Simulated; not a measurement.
How long does r²SCAN take for BP2H6F?

BP2H6F (SMILES F[PH2+][BH2-]P) has 10 atoms, and is taken here as neutral and with spin multiplicity 1. A run at the r²SCAN-D4/def2-SVP level (94 basis functions) needed 5.7 s, on 1 thread of an AMD EPYC (Zen 3). Every run below took under ten seconds.

Neighbour distances: P–F 1.63 Å, B–P 1.91 to 1.99 Å, P–H 1.38 Å, B–H 1.18 Å. Single points, computed with an electronic-structure code. Hardware for each run: 1 thread of an AMD EPYC (Zen 3).

Method     Basis                    Energy (hartree)  Wall time  Notes
r²SCAN-D4  def2-SVP (94 functions)  −810.57119        5.7 s      no search from other starts
HF         STO-3G (34 functions)    −799.68322        0.47 s

No ratio is drawn from the two times, since the runs differ in settings.

The r²SCAN-D4/def2-SVP run was launched with:
    dft run input.yaml --threads 1 --pin off --max-ram 2610MiB --events-out events.jsonl --progress --plain --runs-dir runs

Each time is the wall time of a single run on a host shared with other jobs, which makes it rough. The program was a development build of December 2026, and later builds may differ in speed. Unless noted, its times include a search for a lower state from other starts. The results hold for the settings shown, and need not be converged.
